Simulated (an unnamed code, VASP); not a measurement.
# The cost of calculations on Lu2CCl2

The system is a crystal of composition Lu2CCl2. A relaxation of cell and atoms at the r²SCAN+rVV10 level (5 atoms, 6×6×6 k mesh) took 3.1 min in the unnamed code, on 2 threads of an Intel Xeon Platinum 8488C (Sapphire Rapids).

Starting cell: 5 atoms, space group Immm, edges of 5.614 Å, angles of 122.5°, 124.3° and 84.3°, 23.61 Å³ per atom. Relaxation of cell and atoms, computed with the unnamed code. Settings: plane waves to 500 eV with PAW; a 6×6×6 k mesh; no spin polarisation. r²SCAN+rVV10 took 3.1 min on 2 threads of an Intel Xeon Platinum 8488C (Sapphire Rapids). Result: relaxed volume 24.36 Å³/atom, no gap.

The cell is the same as at the start above. Single point with forces and stress, run with VASP 6.6.1. Settings: plane waves to 600 eV with PAW (C, Cl, Lu); an 8×8×8 k mesh; no spin polarisation; PBEsol. Result: no gap, pressure 0.3 GPa, largest force 0.060 eV/Å.

The r²SCAN+rVV10 run was launched with `dft run input.yaml --threads 2 --pin off --max-ram 2211MiB --backend cpu --events-out ev --progress --plain --runs-dir out`.

Times are wall-clock times, each measured once on a shared host, where other jobs can slow it. The times of the unnamed code are those of a development build of December 2026. The results hold for the settings shown, and need not be converged.
